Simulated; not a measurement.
# How long does r²SCAN take for NiAl4?

The system is a crystal of composition NiAl4. A run at the r²SCAN level (10 atoms, 8×8×4 k mesh) took 32 s, on 1 thread of an Intel Xeon Platinum 8375C (Ice Lake). Every run below took under a minute.

Cell: 10 atoms, space group P4/nmm, edges of 4.071, 4.071 and 9.512 Å, angles of 90°, 15.76 Å³ per atom. Single points with forces and stress, run with an electronic-structure code. Settings: no spin polarisation. Each one ran with 1 thread of an Intel Xeon Platinum 8375C (Ice Lake).

| Method | Basis | k mesh | Gap (eV) | Pressure (GPa) | Largest force (eV/Å) | Wall time |
| --- | --- | --- | --- | --- | --- | --- |
| PBE | PAW, 420 eV | 6×6×4 | none | 0.0 | 0.063 | 7.8 s |
| r²SCAN | PAW, 500 eV | 8×8×4 | none | −2.9 | 0.117 | 32 s |

No ratio is drawn from the two times, since the runs differ in settings.

The r²SCAN run was launched with `dft run input.yaml --threads 1 --pin off --max-ram 2560MiB --backend cpu --events-out ev --progress --plain --runs-dir out`.

Times are wall-clock times, each measured once on a shared host, where other jobs can slow it. The times of the program are those of a development build of December 2026. Results belong to these settings; their convergence is not shown here.
